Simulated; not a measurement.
# Timings for Al2H2F2: PBE, CCSD(T) and more

Al2H2F2 has 6 atoms, and is taken here as neutral and with spin multiplicity 1. A run at the CCSD(T)/def2-TZVPP level (174 basis functions) needed 33 s, on 2 threads of an Arm Neoverse V2.

Neighbour distances: Al–Al 2.73 Å, Al–F 1.70 Å, Al–H 1.64 Å, F–H 0.94 Å. No bond of normal length joins HF and Al2HF, which come within 1.84 Å. Single points, run with an electronic-structure code. Settings: def2-TZVPP (174 functions). Hardware for each run: 2 threads of an Arm Neoverse V2.

| Method | Energy (hartree) | Correlation energy (hartree) | HOMO–LUMO gap (eV) | Wall time | Notes |
| --- | --- | --- | --- | --- | --- |
| PBE-D4 | −685.42364 | – | – | 1.4 s |  |
| r²SCAN-D4 | −685.73619 | – | – | 3.2 s |  |
| B3LYP-D4 | −685.93612 | – | – | 2.3 s |  |
| PBE0-D4 | −685.45990 | – | 3.15 | 2.0 s |  |
| ωB97M-V | −685.79531 | – | – | 8.0 s |  |
| CCSD(T) | −684.70816 | −0.70958 | – | 33 s | 12 frozen orbitals |

On like hardware and at like settings, r²SCAN-D4 took about 2.2 times as long as PBE-D4, ωB97M-V about 5.5 times and CCSD(T) about 22 times.

The CCSD(T) run was launched with `dft run in.yaml --threads 2 --pin off --events-out ev --progress --plain --max-ram 4352MiB`.

Times are wall-clock times, each measured once on a host shared with other jobs, which makes it rough. The times of the program are those of a development build of December 2026. Unless noted, its times include a search for a lower state from other starts. The results hold for the settings shown, and need not be converged.
